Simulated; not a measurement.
# What PBE and PBE0 cost for SnBi2

SnBi2 has 3 atoms, and is taken here with a charge of −1 and with spin multiplicity 2. A run at the PBE0-D4/def2-TZVPD level (168 basis functions) finished in 4.9 s, on 4 threads of an Arm Neoverse V2, building on an earlier run. Every run below took under ten seconds.

Neighbour distances: Bi–Bi 2.83 Å, Sn–Bi 2.89 Å. Single points, computed with an electronic-structure code. Settings: def2-TZVPD (168 functions); unrestricted; no search from other starts; core potential; started from an earlier run. Hardware for each run: 4 threads of an Arm Neoverse V2.

| Method | Energy (hartree) | Wall time |
| --- | --- | --- |
| PBE-D4 | −643.79763 | 3.1 s |
| r²SCAN-D4 | −644.01472 | 8.0 s |
| PBE0-D4 | −643.74840 | 4.9 s |

No ratio to PBE-D4 is drawn for r²SCAN-D4 or PBE0-D4, because of a start from an earlier run. The highest filled level lies above zero in at least one run, where the extra charge is then held only by the finite basis.

The PBE0-D4 run was launched with `dft run in.yaml --threads 4 --pin off --events-out ev --progress --plain --max-ram 3916MiB`.

Times are wall-clock times, each measured once on a shared host, where other jobs can slow it. The program was a development build of December 2026, and later builds may differ in speed. Results belong to these settings; their convergence is not shown here.
